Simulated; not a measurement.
# What LDA and CCSD(T) cost for CH5ClSi2

CH5ClSi2 (SMILES Cl[SiH]1C[SiH2]1) has 9 atoms, and is taken here as neutral and with spin multiplicity 1. A run at the CCSD(T)/def2-TZVPP level (227 basis functions) finished in 75 s, on 2 threads of an Arm Neoverse V2. Every run below took under five minutes.

Neighbour distances include: Si–Cl 2.05 Å, Si–Si 2.24 Å, Si–C 1.88 to 1.91 Å, Si–H 1.48 Å. Single points, run with an electronic-structure code. Hardware for each run: 2 threads of an Arm Neoverse V2.

| Method | Basis | Energy (hartree) | Correlation energy (hartree) | HOMO–LUMO gap (eV) | Dipole (D) | Wall time | Notes |
| --- | --- | --- | --- | --- | --- | --- | --- |
| LDA | def2-TZVPP (227 functions) | −1076.16024 | – | 4.18 | – | 1.6 s |  |
| BLYP-D4 | def2-TZVPP (227 functions) | −1080.33593 | – | 4.32 | – | 2.5 s |  |
| B97M-V | def2-TZVPP (227 functions) | −1080.09592 | – | 4.74 | – | 11 s |  |
| r²SCAN-D4 | def2-TZVPP (227 functions) | −1080.25276 | – | 4.76 | 1.41 | 6.0 s | also forces |
| HSE06-D4 | def2-TZVPP (227 functions) | −1079.89678 | – | 5.43 | – | 4.1 s |  |
| PBE0-D4 | def2-TZVPP (227 functions) | −1079.92075 | – | 6.20 | – | 3.8 s |  |
| r²SCANh-D4 | def2-TZVPP (227 functions) | −1080.24682 | – | 5.45 | – | 7.0 s |  |
| PBE-QIDH | def2-TZVPP (227 functions) | −1079.65192 | – | – | – | 6.5 s | 16 frozen orbitals |
| MP2 | def2-QZVPP (417 functions) | −1078.87929 | −0.64874 | – | – | 21 s | 16 frozen orbitals |
| RPA@PBE | def2-TZVPP (227 functions) | −1079.20087 | −1.05644 | – | – | 5.5 s | 16 frozen orbitals |
| CCSD(T) | def2-TZVPP (227 functions) | −1078.88180 | −0.68353 | – | – | 75 s | 16 frozen orbitals |

On like hardware and at like settings, PBE-QIDH/def2-TZVPP took about 4.1 times as long as LDA/def2-TZVPP, RPA@PBE/def2-TZVPP about 3.4 times and CCSD(T)/def2-TZVPP about 47 times. No ratio to LDA/def2-TZVPP is drawn for r²SCAN-D4/def2-TZVPP or MP2/def2-QZVPP, since the runs differ in settings.

The CCSD(T)/def2-TZVPP run was launched with `dft run in.yaml --threads 2 --pin off --events-out ev --progress --plain --max-ram 4352MiB`.

Times are wall-clock times, each measured once on a shared host, where other jobs can slow it. The program was a development build of December 2026, and later builds may differ in speed. Unless noted, its times include a search for a lower state from other starts. The results hold for the settings shown, and need not be converged.
